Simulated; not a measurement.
# What PBE and CCSD(T) cost for GaAl2

GaAl2 has 3 atoms, and is taken here with a charge of −1 and with spin multiplicity 1. A run at the CCSD(T)/def2-TZVPD level (140 basis functions) took 17 s, on 2 threads of an Intel Xeon 6975P-C (Granite Rapids), building on an earlier run. Every run below took under a minute.

Neighbour distances: Ga–Al 2.52 Å, Al–Al 2.57 Å. Single points, run with an electronic-structure code. Settings: def2-TZVPD (140 functions). Each run used 2 threads of an Intel Xeon 6975P-C (Granite Rapids).
- PBE-D4 (no search from other starts; started from an earlier run): 1.8 s; energy −2409.18237 hartree, HOMO–LUMO gap 0.57 eV
- r²SCAN-D4 (no search from other starts; started from an earlier run): 3.4 s; energy −2409.66000 hartree, HOMO–LUMO gap 0.68 eV
- PBE0-D4: 1.8 s; energy −2409.24995 hartree, HOMO–LUMO gap 1.75 eV
- CCSD(T) (19 frozen orbitals; no search from other starts; started from an earlier run): 17 s; energy −2407.46450 hartree, correlation energy −0.41674 hartree

No ratio to PBE-D4 is drawn for r²SCAN-D4, PBE0-D4 or CCSD(T), because of different settings or a start from an earlier run. The highest filled level lies above zero in at least one run, where the extra charge is then held only by the finite basis.

The CCSD(T) run was launched with `dft run in.yaml --threads 2 --pin off --events-out ev --progress --plain --max-ram 4352MiB`.

Times are wall-clock times, each measured once on a host shared with other jobs, which makes it rough. The times of the program are those of a development build of December 2026. Unless noted, its times include a search for a lower state from other starts. The results hold for the settings shown, and need not be converged.
